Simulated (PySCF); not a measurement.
# Timings for C5H5Cl2N: KT3 and PBE0

C5H5Cl2N (SMILES ClCl.c1ccncc1) has 13 atoms, and is taken here as neutral and with spin multiplicity 1. An NMR calculation at the PBE0/pcSseg-1 level (175 basis functions) took 36 s in PySCF, on 1 thread of an Intel Xeon Platinum 8488C (Sapphire Rapids). Every run below took under a minute.

Neighbour distances: Cl–Cl 2.01 Å, C–N 1.32 Å, C–C 1.39 Å, C–H 1.08 Å. No bond of normal length joins Cl2 and C5H5N, which come within 2.93 Å. NMR calculations, computed with PySCF 2.14.0 (with in-house routines). Settings: density fitting. Each run used 1 thread of an Intel Xeon Platinum 8488C (Sapphire Rapids).

| Method | Basis | Mean C shielding (ppm) | Mean H shielding (ppm) | HOMO–LUMO gap (eV) | Wall time | Notes |
| --- | --- | --- | --- | --- | --- | --- |
| KT3 | pcSseg-0 (90 functions) | 55.2 | 25.43 | 1.71 | 17 s |  |
| PBE0 | pcSseg-1 (175 functions) | 42.8 | 23.51 | 4.63 | 36 s | also field gradients |

No cost ratio is given, since the runs differ in settings.

Each time is the wall time of a single run on a shared host, where other jobs can slow it. The results hold for the settings shown, and need not be converged.
